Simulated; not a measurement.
# CuSi128C127: results and run times by method

The system is a supercell of composition CuSi128C127 with a charge of −1 per cell. A run at the HSE06 level (256 atoms, 1×1×1 shifted k mesh) finished in 4.5 min, on one NVIDIA GB300 GPU and 8 threads of an Arm Neoverse V2. Every run below took under five minutes.

Cell: 256 atoms, edges of 12.312, 10.663 and 20.152 Å, angles of 90°, 10.33 Å³ per atom. Single point with forces, populations and analysis of states, run with an electronic-structure code. Settings: plane waves to 420 eV with PAW; a 1×1×1 shifted k mesh; no spin polarisation; symmetry off. HSE06 took 4.5 min on one NVIDIA GB300 GPU and 8 threads of an Arm Neoverse V2. Result: gap 1.23 eV, largest force 0.216 eV/Å.

Starting cell: 256 atoms, edges of 12.312, 10.663 and 20.152 Å, angles of 90°, 10.33 Å³ per atom. Its atoms' positions may differ from those above. Relaxation of the atoms, run with an electronic-structure code. Further output: populations. Settings: plane waves to 420 eV with PAW; a 1×1×1 shifted k mesh; no spin polarisation; symmetry off. PBEsol took 42 s on one NVIDIA GB300 GPU and 8 threads of an Arm Neoverse V2. Result: gap 0.58 eV.

The HSE06 run was launched with `dft run in.yaml --threads 8 --pin off --max-ram 118750MiB --runs-dir r --events-out ev --progress --plain --backend cuda --devices 0,`.

Each time is the wall time of a single run on a shared host, where other jobs can slow it. Other jobs may have used the GPU too. The times of the program are those of a development build of December 2026. Gaps lie between the cell's highest filled and lowest empty level on the k mesh. The results hold for the settings shown, and need not be converged.
